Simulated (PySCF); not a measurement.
# What revPBE and CAM-B3LYP cost for C2H4DyO2

C2H4DyO2 has 9 atoms, and is taken here with a charge of +3 and with spin multiplicity 1. A run at the CAM-B3LYP level (109 basis functions) needed 18 s in PySCF, on 2 threads of an AMD EPYC 7571, building on an earlier run.

Neighbour distances: Dy–O 2.17 Å, C–O 1.26 Å, C–H 1.12 Å. Single points with forces, run with PySCF 2.14.0. Settings: Dy lcecp-1-SVP with ECP55, O def2-SVP, C def2-SVP, H def2-SVP (109 functions); density fitting; 9 f electrons in the core, outside the multiplicity; started from an earlier run. Each one ran with 2 threads of an AMD EPYC 7571.
- revPBE: 16 s; energy −264.74598 hartree, HOMO–LUMO gap 3.45 eV
- CAM-B3LYP: 18 s; energy −264.64592 hartree, HOMO–LUMO gap 8.00 eV
- TPSSh: 24 s; energy −264.78666 hartree, HOMO–LUMO gap 4.72 eV
- ωB97X: 19 s; energy −264.72485 hartree, HOMO–LUMO gap 10.70 eV

No ratio to revPBE is drawn for CAM-B3LYP, TPSSh or ωB97X, because of a start from an earlier run.

The CAM-B3LYP run was launched with `OMP_NUM_THREADS=2 python run.py`.

Each time is the wall time of a single run on a shared host, where other jobs can slow it. Results belong to these settings; their convergence is not shown here.
